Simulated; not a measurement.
# The cost of calculations on Si8NH16

Si8NH16 has 25 atoms, and is taken here with a charge of +1 and with spin multiplicity 3, which need not be its ground state. A run at the PBE0-D4/def2-TZVP level (423 basis functions) needed 6.0 s, on one NVIDIA H100 GPU and 2 threads of an AMD EPYC 7R13 (Zen 3).

Neighbour distances: Si–Si 2.34 to 2.36 Å, Si–N 1.77 Å, Si–H 1.50 to 1.51 Å, N–H 1.03 Å. Single points, computed with an electronic-structure code. Settings: def2-TZVP (423 functions); unrestricted; no search from other starts; density fitting. Each one ran with one NVIDIA H100 GPU and 2 threads of an AMD EPYC 7R13 (Zen 3).

| Method | Energy (hartree) | Wall time | Notes |
| --- | --- | --- | --- |
| PBE-D4 | −2378.87448 | 4.9 s | started from an earlier run |
| PBE0-D4 | −2379.10035 | 6.0 s |  |
| r²SCANh-D4 | −2379.86631 | 7.0 s | started from an earlier run |

No ratio to PBE-D4 is drawn for PBE0-D4 or r²SCANh-D4, because of different settings or a start from an earlier run.

The PBE0-D4 run was launched with `dft run in.yaml --threads 2 --pin off --events-out ev --progress --plain --max-ram 22528MiB --backend cuda --devices 0, --max-vram 18GiB`.

Each time is the wall time of a single run on a host shared with other jobs, which makes it rough. Other jobs may have used the GPU too. The program was a development build of December 2026, and later builds may differ in speed. Results belong to these settings; their convergence is not shown here.
